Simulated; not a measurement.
# Al2SiO5: results and run times by method

Al2SiO5 has 8 atoms, and is taken here as neutral and with spin multiplicity 1. A run at the CCSD(T)/def2-SVP level (124 basis functions) took 16 s, on 4 threads of an Arm Neoverse V1, building on an earlier run.

Neighbour distances: Al–Si 2.41 Å, Si–O 1.54 to 1.70 Å, Al–O 1.62 to 1.77 Å. Single points, computed with an electronic-structure code. Settings: no search from other starts. Each one ran with 4 threads of an Arm Neoverse V1.

| Method | Basis | Energy (hartree) | Correlation energy (hartree) | HOMO–LUMO gap (eV) | Dipole (D) | Wall time | Notes |
| --- | --- | --- | --- | --- | --- | --- | --- |
| PBE-D4 | def2-TZVP (266 functions) | −1150.17252 | – | 2.48 | – | 3.1 s | started from an earlier run |
| r²SCAN-D4 | def2-TZVP (266 functions) | −1150.71262 | – | 3.03 | 1.27 | 7.5 s | started from an earlier run; also forces |
| HF | 6-31G (84 functions) | −1146.99127 | – | 11.02 | – | 0.45 s |  |
| BHLYP-D4 | def2-TZVP (266 functions) | −1150.78344 | – | 6.65 | – | 7.5 s | started from an earlier run |
| PBE0-D4 | def2-TZVP (266 functions) | −1150.20727 | – | 4.63 | – | 8.0 s | started from an earlier run |
| r²SCANh-D4 | def2-TZVP (266 functions) | −1150.67492 | – | 3.81 | – | 9.5 s | started from an earlier run |
| B2PLYP | def2-TZVP (266 functions) | −1150.40029 | – | – | – | 10 s | 20 frozen orbitals; started from an earlier run |
| MP2 | def2-TZVP (266 functions) | −1148.97528 | −1.42802 | – | – | 7.5 s | 20 frozen orbitals; started from an earlier run |
| RPA@PBE | def2-TZVP (266 functions) | −1149.55656 | −2.12904 | – | – | 9.5 s | 20 frozen orbitals; started from an earlier run |
| CCSD(T) | def2-SVP (124 functions) | −1147.92870 | −1.16268 | – | – | 16 s | 20 frozen orbitals; started from an earlier run |

No ratio to PBE-D4/def2-TZVP is drawn for the higher levels, because of different settings or a start from an earlier run.

The CCSD(T)/def2-SVP run was launched with `dft run in.yaml --threads 4 --pin off --events-out ev --progress --plain --max-ram 4787MiB`.

Each time is the wall time of a single run on a shared host, where other jobs can slow it. The times of the program are those of a development build of December 2026. Results belong to these settings; their convergence is not shown here.
